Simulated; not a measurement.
# What PBE and RPA@PBE cost for Al4Te6

Al4Te6 has 10 atoms, and is taken here as neutral and with spin multiplicity 1. A run at the RPA@PBE/def2-SVP level (228 basis functions) needed 26 s, on 4 threads of an Arm Neoverse V1, building on an earlier run.

Neighbour distances: Te–Te 3.31 Å, Al–Te 2.47 to 2.77 Å, Al–Al 2.90 to 2.97 Å. Single points, run with an electronic-structure code. Settings: no search from other starts; core potential. Hardware for each run: 4 threads of an Arm Neoverse V1.
- PBE-D4 (def2-SVP, 228 functions; started from an earlier run): 8.5 s; energy −2577.42817 hartree, HOMO–LUMO gap 0.91 eV
- r²SCAN-D4 (def2-TZVP, 448 functions; started from an earlier run): 40 s; energy −2578.89942 hartree, HOMO–LUMO gap 1.10 eV
- PBE0-D4 (def2-SVP, 228 functions; started from an earlier run): 17 s; energy −2577.61734 hartree, HOMO–LUMO gap 2.05 eV
- B2PLYP (def2-mTZVP, 304 functions; 44 frozen orbitals; also forces): 2.2 min; energy −2576.20431 hartree
- MP2 (def2-SVP, 228 functions; 44 frozen orbitals; started from an earlier run): 19 s; energy −2570.67146 hartree, correlation energy −0.96861 hartree
- RPA@PBE (def2-SVP, 228 functions; 44 frozen orbitals; started from an earlier run): 26 s; energy −2571.10040 hartree, correlation energy −1.50725 hartree

No ratio to PBE-D4/def2-SVP is drawn for the higher levels, because of different settings or a start from an earlier run.

The RPA@PBE/def2-SVP run was launched with `dft run in.yaml --threads 4 --pin off --events-out ev --progress --plain --max-ram 6963MiB`.

Each time is the wall time of a single run on a host shared with other jobs, which makes it rough. The times of the program are those of a development build of December 2026. The results hold for the settings shown, and need not be converged.
